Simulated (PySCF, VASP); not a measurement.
# The cost of calculations on GaCl3

The system is GaCl3 in a periodic box. A run at the G₀W₀@PBE0 level (4 atoms, 1×1×1 k mesh) took 25 s in PySCF, on 2 threads of an Intel Xeon at 2.7 GHz, building on an earlier run.

Cell: 4 atoms, edges of 11.000, 13.000 and 13.000 Å, angles of 90°. Single points, run with PySCF 2.14.0. Settings: Gaussian basis def2-svp (all-electron); a 1×1×1 k mesh; no spin polarisation; integrals read from an earlier run. Hardware for each run: 2 threads of an Intel Xeon at 2.7 GHz.

| Method | Gap (eV) | Correlation energy (eV/atom) | Wall time | Notes |
| --- | --- | --- | --- | --- |
| RPA@PBE | – | −6.075 | 42 s | 24 frozen bands; time includes a second solve with a finite-size correction |
| G₀W₀@PBE0 | 12.30 | – | 25 s | 24 frozen bands |

No cost ratio is given, because of a start from an earlier run. The 12.30 eV of G₀W₀@PBE0 is a quasiparticle gap; its starting point has 7.71 eV.

Starting cell: 4 atoms, edges of 11.000, 13.000 and 13.000 Å, angles of 90°. Its atoms' positions may differ from those above. Relaxation of the atoms, run with VASP 6.6.1. Settings: plane waves to 520 eV with PAW (Cl, Ga_d); a 1×1×1 k mesh; no spin polarisation. revPBE-D3(BJ) result: gap 4.85 eV.

A busy host probably lengthened the run of revPBE-D3(BJ).

The G₀W₀@PBE0 run was launched with `OMP_NUM_THREADS=2 python -u run.py > log`.

Times are wall-clock times, each measured once on a shared host, where other jobs can slow it. Gaps lie between the cell's highest filled and lowest empty level on the k mesh. The results hold for the settings shown, and need not be converged.
